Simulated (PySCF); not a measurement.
# What PBE and PBE0 cost for C3H3O2

C3H3O2 (SMILES [C-]1=[O+]C=[O+]C1) has 8 atoms, and is taken here with a charge of +1 and with spin multiplicity 1. A run at the PBE0-D3(BJ)/def2-TZVP level (173 basis functions) needed 4.5 s in PySCF, on 1 thread of an Arm Neoverse V1. Every run below took under a minute.

Neighbour distances: C–O 1.24 to 1.49 Å, C–C 1.46 Å, C–H 1.10 to 1.11 Å. Single points, computed with PySCF 2.14.0 (with in-house routines). Settings: def2-TZVP (173 functions); density fitting. Each one ran with 1 thread of an Arm Neoverse V1.

| Method | Energy (hartree) | HOMO–LUMO gap (eV) | Wall time |
| --- | --- | --- | --- |
| PBE-D3(BJ) | −265.95087 | 1.63 | 11 s |
| HF | −264.79136 | 12.73 | 1.3 s |
| PBE0-D3(BJ) | −265.95055 | 4.31 | 4.5 s |

At the same numerical settings on the same kind of machine, PBE0-D3(BJ) took about 0.39 times as long as PBE-D3(BJ). A ratio under one can come from fewer iterations or a quieter host.

Times are wall-clock times, each measured once on a shared host, where other jobs can slow it. Results belong to these settings; their convergence is not shown here.
